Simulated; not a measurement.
# C4H9FO2Si at 2 levels of theory: results, times and hardware

C4H9FO2Si (SMILES FCCC1CO[SiH2]O1) has 17 atoms, and is taken here as neutral and with spin multiplicity 1. A run at the r²SCAN-D4/def2-SVP level (161 basis functions) finished in 1.8 s, on 4 threads of an Arm Neoverse V2. Every run below took under ten seconds.

Neighbour distances include: Si–O 1.64 Å, C–F 1.38 Å, C–O 1.40 Å, C–C 1.52 to 1.55 Å. Single points, run with an electronic-structure code. Hardware for each run: 4 threads of an Arm Neoverse V2.

| Method | Basis | Energy (hartree) | Wall time | Notes |
| --- | --- | --- | --- | --- |
| r²SCAN-D4 | def2-SVP (161 functions) | −697.03620 | 1.8 s | no search from other starts |
| HF | STO-3G (53 functions) | −686.25133 | 0.22 s |  |

No cost ratio is given, since the runs differ in settings.

The r²SCAN-D4/def2-SVP run was launched with `dft run input.yaml --threads 4 --pin off --max-ram 7830MiB --events-out events.jsonl --progress --plain --runs-dir runs`.

Each time is the wall time of a single run on a shared host, where other jobs can slow it. The times of the program are those of a development build of December 2026. Unless noted, its times include a search for a lower state from other starts. Results belong to these settings; their convergence is not shown here.
